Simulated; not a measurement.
# Al7N7H20 at 3 levels of theory: results, times and hardware

Al7N7H20 has 34 atoms, and is taken here with a charge of +1 and with spin multiplicity 2. A run at the B2PLYP/def2-TZVP level (596 basis functions) finished in 14 s, on one NVIDIA H100 GPU and 2 threads of an AMD EPYC 7R13 (Zen 3), building on an earlier run. Every run below took under a minute.

Neighbour distances: Al–N 1.90 to 1.98 Å, Al–H 1.60 to 1.63 Å, N–H 1.03 to 1.04 Å. Single points, computed with an electronic-structure code. Settings: def2-TZVP (596 functions); unrestricted; no search from other starts; density fitting. Each run used one NVIDIA H100 GPU and 2 threads of an AMD EPYC 7R13 (Zen 3).
- PBE-D4 (started from an earlier run): 7.5 s; energy −2091.46452 hartree
- PBE0-D4: 10 s; energy −2091.64513 hartree
- B2PLYP (42 frozen orbitals; started from an earlier run): 14 s; energy −2091.70730 hartree

No ratio to PBE-D4 is drawn for PBE0-D4 or B2PLYP, because of different settings or a start from an earlier run.

The B2PLYP run was launched with `dft run in.yaml --threads 2 --pin off --events-out ev --progress --plain --max-ram 32768MiB --backend cuda --devices 0, --max-vram 18GiB`.

Times are wall-clock times, each measured once on a host shared with other jobs, which makes it rough. Other jobs may have used the GPU too. The program was a development build of December 2026, and later builds may differ in speed. The results hold for the settings shown, and need not be converged.
